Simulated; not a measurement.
What PBE and CCSDT(Q) cost for AsBr

AsBr has 2 atoms, and is taken here with a charge of −1 and with spin multiplicity 2. A run at the CCSDT(Q)/aug-cc-pVDZ level (72 basis functions) finished in 66 s, on 1 thread of an AMD EPYC 9R45 (Zen 5). Every run below took under five minutes.

Neighbour distances: As–Br 2.23 Å. The geometry need not be a minimum. Single points, run with an electronic-structure code. Settings: aug-cc-pVDZ (72 functions). Each run used 1 thread of an AMD EPYC 9R45 (Zen 5).

Method         Energy (hartree)  Correlation energy (hartree)  Wall time  Notes
PBE            −4809.28863       –                             6.0 s      unrestricted
r²SCAN         −4809.98398       –                             5.0 s      unrestricted; also forces
HF             −4806.59022       –                             4.1 s      unrestricted
B3LYP          −4810.08195       –                             3.1 s      unrestricted
r²SCAN0        −4809.97286       –                             4.1 s      unrestricted
ωB97M-V        −4809.74645       –                             8.0 s      unrestricted; also forces
PBE-QIDH       −4808.69468       –                             3.1 s      28 frozen orbitals; unrestricted
MP2            −4806.80449       −0.21426                      8.0 s      28 frozen orbitals; unrestricted
RPA@PBE        −4806.92836       −0.36598                      9.5 s      28 frozen orbitals; unrestricted
MRCISD+Q(3,3)  −4806.83310       –                             18 s       frozen core; restricted open-shell
CCSD(T)        −4806.83600       −0.24578                      32 s       28 frozen orbitals; unrestricted; also forces
CCSDT(Q)       −4806.83742       −0.24720                      66 s       28 frozen orbitals; unrestricted

No ratio to PBE is drawn for the higher levels, because of different settings or searches for a lower state. The highest filled level lies above zero in at least one run, where the extra charge is then held only by the finite basis. CCSDT(Q) lies 1.42 millihartree below CCSD(T).

The CCSDT(Q) run was launched with:
    dft run in.yaml --threads 1 --pin off --events-out ev --progress --plain --max-ram 2393MiB

Each time is the wall time of a single run on a shared host, where other jobs can slow it. The times of the program are those of a development build of December 2026. Unless noted, its times include a search for a lower state from other starts. The results hold for the settings shown, and need not be converged.
